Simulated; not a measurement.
# How long does PBE0 take for C4MoN4O4?

C4MoN4O4 has 13 atoms, and is taken here with a charge of −1 and with spin multiplicity 2. A run at the PBE0-D4/def2-TZVP level (412 basis functions) took 5.1 min, on 4 threads of an Intel Xeon Platinum 8259CL (Cascade Lake). Every run below took under ten minutes.

Neighbour distances: Mo–N 1.91 Å, C–O 1.18 Å, C–N 1.22 Å. Single points, computed with an electronic-structure code. Settings: def2-TZVP (412 functions); unrestricted; no search from other starts; core potential. Hardware for each run: 4 threads of an Intel Xeon Platinum 8259CL (Cascade Lake).

| Method | Energy (hartree) | Wall time | Notes |
| --- | --- | --- | --- |
| PBE-D4 | −740.39795 | 27 s | started from an earlier run |
| r²SCAN-D4 | −740.76307 | 93 s | started from an earlier run |
| PBE0-D4 | −740.30262 | 5.1 min |  |

No ratio to PBE-D4 is drawn for r²SCAN-D4 or PBE0-D4, because of different settings or a start from an earlier run. The highest filled level lies above zero in at least one run, where the extra charge is then held only by the finite basis.

The PBE0-D4 run was launched with `dft run in.yaml --threads 4 --pin off --events-out ev --progress --plain --max-ram 6963MiB`.

Times are wall-clock times, each measured once on a host shared with other jobs, which makes it rough. The times of the program are those of a development build of December 2026. The results hold for the settings shown, and need not be converged.
